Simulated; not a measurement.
# CHLiPSb: results and run times by method

CHLiPSb has 5 atoms, and is taken here as neutral and with spin multiplicity 1. A run at the r²SCAN-D4/def2-SVP level (72 basis functions) finished in 6.6 s, on 1 thread of an Arm Neoverse N1.

Neighbour distances include: Sb–P 2.41 Å, C–Sb 2.14 Å, Li–Sb 2.72 Å, C–P 1.70 Å. Single points, run with an electronic-structure code. Each one ran with 1 thread of an Arm Neoverse N1.
- r²SCAN-D4 (def2-SVP, 72 functions; no search from other starts; core potential): 6.6 s; energy −627.55372 hartree
- HF (STO-3G, 47 functions): 1.6 s; energy −6633.45499 hartree

No cost ratio is given, since the runs differ in settings.

The r²SCAN-D4/def2-SVP run was launched with `dft run input.yaml --threads 1 --pin off --max-ram 2610MiB --events-out events.jsonl --progress --plain --runs-dir runs`.

Each time is the wall time of a single run on a shared host, where other jobs can slow it. The times of the program are those of a development build of December 2026. Unless noted, its times include a search for a lower state from other starts. The results hold for the settings shown, and need not be converged.
